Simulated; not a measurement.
# How long does r²SCAN take for SiSbNS?

SiSbNS (SMILES [Si]=N[S]#[Sb]) has 4 atoms, and is taken here as neutral and with spin multiplicity 1. A run at the r²SCAN-D4/def2-SVP level (76 basis functions) needed 3.3 s, on 1 thread of an Arm Neoverse V1. Every run below took under ten seconds.

Neighbour distances: Sb–S 2.38 Å, N–S 1.66 Å, Si–N 1.60 Å. Single points, computed with an electronic-structure code. Hardware for each run: 1 thread of an Arm Neoverse V1.
- r²SCAN-D4 (def2-SVP, 76 functions; no search from other starts; core potential): 3.3 s; energy −982.37137 hartree, HOMO–LUMO gap 0.04 eV
- HF (STO-3G, 50 functions): 1.5 s; energy −6983.77600 hartree

No cost ratio is given, since the runs differ in settings.

The r²SCAN-D4/def2-SVP run was launched with `dft run input.yaml --threads 1 --pin off --max-ram 2610MiB --events-out events.jsonl --progress --plain --runs-dir runs`.

Each time is the wall time of a single run on a shared host, where other jobs can slow it. The times of the program are those of a development build of December 2026. Unless noted, its times include a search for a lower state from other starts. The results hold for the settings shown, and need not be converged.
